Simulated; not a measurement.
# How long does CCSD(T) take for C7H10O?

C7H10O (SMILES C#CCC(C)=C(C)O) has 18 atoms, and is taken here as neutral and with spin multiplicity 1. A run at the CCSD(T)/def2-SVP level (162 basis functions) finished in 3.1 min, on 2 threads of an Intel Xeon at 2.5 GHz (Skylake/Cascade Lake).

Neighbour distances: C–O 1.37 Å, C–C 1.21 to 1.52 Å, O–H 0.97 Å, C–H 1.07 to 1.11 Å. Single points, run with an electronic-structure code. Each run used 2 threads of an Intel Xeon at 2.5 GHz (Skylake/Cascade Lake).
- MP2 (def2-TZVPP, 388 functions; 8 frozen orbitals): 72 s; energy −347.19154 hartree, correlation energy −1.38523 hartree
- CCSD(T) (def2-SVP, 162 functions; 8 frozen orbitals): 3.1 min; energy −346.66001 hartree, correlation energy −1.24265 hartree

No ratio is drawn from the two times, since the runs differ in settings.

Another geometry was used too. Neighbour distances: C–O 1.37 Å, C–C 1.20 to 1.51 Å, O–H 0.96 Å, C–H 1.05 to 1.09 Å. Single point, computed with an electronic-structure code. Settings: def2-SVP (162 functions); no search from other starts. r²SCAN-D4 took 9.7 s on 2 threads of an Intel Xeon at 2.5 GHz (Skylake/Cascade Lake). Result: energy −347.43311 hartree, HOMO–LUMO gap 5.24 eV.

The CCSD(T)/def2-SVP run was launched with `dft run input.yaml --threads 2 --pin off --max-ram 5220MiB --events-out events.jsonl --progress --plain --runs-dir runs`.

Each time is the wall time of a single run on a host shared with other jobs, which makes it rough. The times of the program are those of a development build of December 2026. Unless noted, its times include a search for a lower state from other starts. The results hold for the settings shown, and need not be converged.
